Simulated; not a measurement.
# C2H4OZn at 8 levels of theory: results, times and hardware

C2H4OZn (SMILES O=C[CH2][ZnH]) has 8 atoms, and is taken here as neutral and with spin multiplicity 1. A run at the CCSD(T)/def2-TZVPP level (213 basis functions) finished in 29 s, on 4 threads of an AMD EPYC 9R45 (Zen 5).

Neighbour distances include: Zn–C 1.97 Å, C–O 1.21 Å, C–C 1.47 Å, Zn–H 1.54 Å. Single points, computed with an electronic-structure code. Hardware for each run: 4 threads of an AMD EPYC 9R45 (Zen 5).

| Method | Basis | Energy (hartree) | Correlation energy (hartree) | HOMO–LUMO gap (eV) | Dipole (D) | Wall time | Notes |
| --- | --- | --- | --- | --- | --- | --- | --- |
| PBE-D4 | def2-TZVPP (213 functions) | −1932.83025 | – | 3.62 | 3.10 | 1.1 s | also forces |
| r²SCAN-D4 | def2-TZVPP (213 functions) | −1933.17715 | – | 4.17 | 3.24 | 1.6 s | also forces |
| B3LYP-D4 | def2-TZVPP (213 functions) | −1933.33990 | – | 5.54 | 3.27 | 1.7 s | also forces |
| PBE0-D4 | def2-TZVPP (213 functions) | −1932.85172 | – | 6.03 | – | 1.2 s |  |
| ωB97X-V | def2-TZVPP (213 functions) | −1933.05565 | – | 10.30 | – | 2.6 s |  |
| B2PLYP | def2-TZVPP (213 functions) | −1932.87420 | – | – | – | 2.0 s | 12 frozen orbitals |
| MP2 | def2-QZVPP (391 functions) | −1931.95983 | −1.15050 | – | – | 6.5 s | 12 frozen orbitals |
| CCSD(T) | def2-TZVPP (213 functions) | −1931.84736 | −1.08633 | – | – | 29 s | 12 frozen orbitals |

With matching settings and hardware, r²SCAN-D4/def2-TZVPP took about 1.6 times as long as PBE-D4/def2-TZVPP, and B3LYP-D4/def2-TZVPP about 1.6 times. No ratio to PBE-D4/def2-TZVPP is drawn for the other higher levels, since the runs differ in settings.

The CCSD(T)/def2-TZVPP run was launched with `dft run in.yaml --threads 4 --pin off --events-out ev --progress --plain --max-ram 10444MiB`.

Times are wall-clock times, each measured once on a host shared with other jobs, which makes it rough. The program was a development build of December 2026, and later builds may differ in speed. Unless noted, its times include a search for a lower state from other starts. Results belong to these settings; their convergence is not shown here.
